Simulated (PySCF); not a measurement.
# C5H13NSi at 3 levels of theory: results, times and hardware

C5H13NSi (SMILES C=CC[SiH2]N(C)C) has 20 atoms, and is taken here as neutral and with spin multiplicity 1. An NMR calculation at the PBE0/pcSseg-1 level (191 basis functions) took 17 s in PySCF, on 1 thread of an AMD EPYC 9B45 (Zen 5). Every run below took under a minute.

Neighbour distances include: Si–N 1.72 Å, Si–C 1.91 Å, C–N 1.44 Å, C–C 1.32 to 1.48 Å. NMR calculations, run with PySCF 2.14.0 (with in-house routines). Settings: pcSseg-1 (191 functions); density fitting. Hardware for each run: 1 thread of an AMD EPYC 9B45 (Zen 5).
- PBE: 24 s; mean C shielding 108.6 ppm, mean H shielding 28.09 ppm, HOMO–LUMO gap 4.29 eV
- B97-2: 15 s; mean C shielding 113.9 ppm, mean H shielding 28.39 ppm, HOMO–LUMO gap 6.33 eV
- PBE0 (also field gradients): 17 s; mean C shielding 113.2 ppm, mean H shielding 28.25 ppm, HOMO–LUMO gap 6.61 eV

On like hardware and at like settings, B97-2 took about 0.65 times as long as PBE. A ratio under one can come from fewer iterations or a quieter host. No ratio to PBE is drawn for PBE0, since the runs differ in settings.

Times are wall-clock times, each measured once on a shared host, where other jobs can slow it. Results belong to these settings; their convergence is not shown here.
